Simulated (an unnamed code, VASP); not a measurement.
# Timings for Pt6: r²SCAN

The system is a supercell of composition Pt6. A relaxation of the atoms and part of the cell at the r²SCAN level (6 atoms, 21×21×6 k mesh) took 2.2 min in the unnamed code, on 4 threads of an Intel Xeon Platinum 8259CL (Cascade Lake).

Starting cell: 6 atoms, edges of 2.786, 2.786 and 13.648 Å, angles of 90°, 90° and 120°, 15.29 Å³ per atom. Relaxation of the atoms and part of the cell, computed with the unnamed code. Further output: fields on a grid. Settings: plane waves to 500 eV with PAW (an earlier set); a 21×21×6 k mesh; no spin polarisation. r²SCAN took 2.2 min on 4 threads of an Intel Xeon Platinum 8259CL (Cascade Lake). Result: relaxed volume 15.28 Å³/atom, no gap.

Another structure of this composition: 6 atoms, edges of 2.807, 2.807 and 13.745 Å, angles of 90°, 90° and 120°, 15.63 Å³ per atom. Single point with forces and stress, computed with VASP 6.6.1. Settings: plane waves to 400 eV with PAW (Pt); a 21×21×6 k mesh; no spin polarisation; PBE. Result: no gap, pressure −0.4 GPa.

The r²SCAN run was launched with `dft run input.yaml --threads 4 --pin off --max-ram 10240MiB --backend cpu --events-out ev --progress --plain --runs-dir out`.

Times are wall-clock times, each measured once on a shared host, where other jobs can slow it. The unnamed code was a development build of December 2026, and later builds may differ in speed. The results hold for the settings shown, and need not be converged.
